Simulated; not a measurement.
# Cd6H18Se6 at 4 levels of theory: results, times and hardware

Cd6H18Se6 has 30 atoms, and is taken here with a charge of −1 and with spin multiplicity 2. A run at the B3LYP-D4/def2-TZVP level (636 basis functions) finished in 17 s, on one NVIDIA H100 GPU and 2 threads of an AMD EPYC 7R13 (Zen 3), building on an earlier run. Every run below took under five minutes.

Neighbour distances: Cd–Se 2.68 to 3.12 Å, Cd–H 1.68 to 1.69 Å, Se–H 1.47 Å, H–H 0.76 Å. No bond of normal length joins Cd6H12Se6, H2, H2 and H2, which come within 2.44 Å. Single points, computed with an electronic-structure code. Settings: def2-TZVP (636 functions); unrestricted; no search from other starts; density fitting; core potential. Each run used one NVIDIA H100 GPU and 2 threads of an AMD EPYC 7R13 (Zen 3).
- PBE-D4 (started from an earlier run): 17 s; energy −15424.76965 hartree
- B3LYP-D4 (started from an earlier run): 17 s; energy −15427.56503 hartree
- PBE0-D4: 20 s; energy −15425.19097 hartree

No ratio to PBE-D4 is drawn for B3LYP-D4 or PBE0-D4, because of different settings or a start from an earlier run. The highest filled level lies above zero in at least one run, where the extra charge is then held only by the finite basis.

The starting geometry is the same as above. Geometry optimisation, run with an electronic-structure code. Settings: def2-SVP (468 functions); unrestricted; no search from other starts; density fitting; core potential. r²SCAN-D4 took 1.7 min on one NVIDIA H100 GPU and 2 threads of an AMD EPYC 7R13 (Zen 3). Result: energy −15425.28288 hartree.

The B3LYP-D4/def2-TZVP run was launched with `dft run in.yaml --threads 2 --pin off --events-out ev --progress --plain --max-ram 32768MiB --backend cuda --devices 0, --max-vram 18GiB`.

Each time is the wall time of a single run on a host shared with other jobs, which makes it rough. Other jobs may have used the GPU too. The times of the program are those of a development build of December 2026. Results belong to these settings; their convergence is not shown here.
